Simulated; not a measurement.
# The cost of calculations on C3H8Al

C3H8Al has 12 atoms, and is taken here as neutral and with spin multiplicity 2. A run at the CCSD(T)/def2-SVP level (100 basis functions) took 52 s, on 2 threads of an AMD EPYC (Zen 3).

Neighbour distances: Al–C 1.96 to 2.12 Å, C–C 1.43 Å, Al–H 1.59 Å, C–H 1.10 Å. Single points, computed with an electronic-structure code. Settings: unrestricted. Each run used 2 threads of an AMD EPYC (Zen 3).
- MP2 (def2-TZVPP, 247 functions; 8 frozen orbitals): 22 s; energy −360.78456 hartree, correlation energy −0.60043 hartree
- CCSD(T) (def2-SVP, 100 functions; 8 frozen orbitals): 52 s; energy −360.52968 hartree, correlation energy −0.56139 hartree

No cost ratio is given, since the runs differ in settings.

Another geometry was used too. Neighbour distances: Al–C 1.98 to 2.10 Å, C–C 1.48 Å, Al–H 1.54 Å, C–H 1.08 to 1.10 Å. Single point, computed with an electronic-structure code. Settings: def2-SVP (100 functions); unrestricted; no search from other starts. r²SCAN-D4 took 6.6 s on 2 threads of an AMD EPYC (Zen 3). Result: energy −361.24015 hartree.

The CCSD(T)/def2-SVP run was launched with `dft run input.yaml --threads 2 --pin off --max-ram 4350MiB --events-out events.jsonl --progress --plain --runs-dir runs`.

Each time is the wall time of a single run on a shared host, where other jobs can slow it. The times of the program are those of a development build of December 2026. Unless noted, its times include a search for a lower state from other starts. The results hold for the settings shown, and need not be converged.
